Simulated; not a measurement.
# Timings for C2H4AlGe: HF and r²SCAN

C2H4AlGe has 8 atoms, and is taken here as neutral and with spin multiplicity 2. A run at the r²SCAN-D4/def2-SVP level (98 basis functions) took 6.3 s, on 2 threads of an Intel Xeon at 2.5 GHz (Skylake/Cascade Lake).

Neighbour distances include: Al–Ge 2.52 Å, Ge–C 1.87 Å, Al–C 2.09 Å, C–C 1.34 Å. Single points, computed with an electronic-structure code. Settings: unrestricted. Each run used 2 threads of an Intel Xeon at 2.5 GHz (Skylake/Cascade Lake).
- r²SCAN-D4 (def2-SVP, 98 functions; no search from other starts): 6.3 s; energy −2397.47288 hartree
- HF (STO-3G, 41 functions): 3.9 s; energy −2367.76928 hartree

No ratio is drawn from the two times, since the runs differ in settings. ⟨S²⟩ of the unrestricted determinant reaches 1.44, against 0.75 for a pure spin state.

The r²SCAN-D4/def2-SVP run was launched with `dft run input.yaml --threads 2 --pin off --max-ram 4350MiB --events-out events.jsonl --progress --plain --runs-dir runs`.

Each time is the wall time of a single run on a shared host, where other jobs can slow it. The program was a development build of December 2026, and later builds may differ in speed. Unless noted, its times include a search for a lower state from other starts. Results belong to these settings; their convergence is not shown here.
